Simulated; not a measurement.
# Timings for C5H4ClNSe: HF and r²SCAN

C5H4ClNSe (SMILES C=Cc1cnc(Cl)[se]1) has 12 atoms, and is taken here as neutral and with spin multiplicity 1. A run at the r²SCAN-D4/def2-SVP level (154 basis functions) needed 2.4 s, on 4 threads of an Arm Neoverse V1. Every run below took under ten seconds.

Neighbour distances include: C–Se 1.89 to 1.90 Å, C–Cl 1.69 Å, C–N 1.28 to 1.35 Å, C–C 1.33 to 1.44 Å. Single points, computed with an electronic-structure code. Hardware for each run: 4 threads of an Arm Neoverse V1.

| Method | Basis | Energy (hartree) | Wall time | Notes |
| --- | --- | --- | --- | --- |
| r²SCAN-D4 | def2-SVP (154 functions) | −3108.61523 | 2.4 s | no search from other starts |
| HF | STO-3G (61 functions) | −3071.15340 | 0.36 s |  |

No ratio is drawn from the two times, since the runs differ in settings.

The r²SCAN-D4/def2-SVP run was launched with `dft run input.yaml --threads 4 --pin off --max-ram 7830MiB --events-out events.jsonl --progress --plain --runs-dir runs`.

Each time is the wall time of a single run on a shared host, where other jobs can slow it. The times of the program are those of a development build of December 2026. Unless noted, its times include a search for a lower state from other starts. Results belong to these settings; their convergence is not shown here.
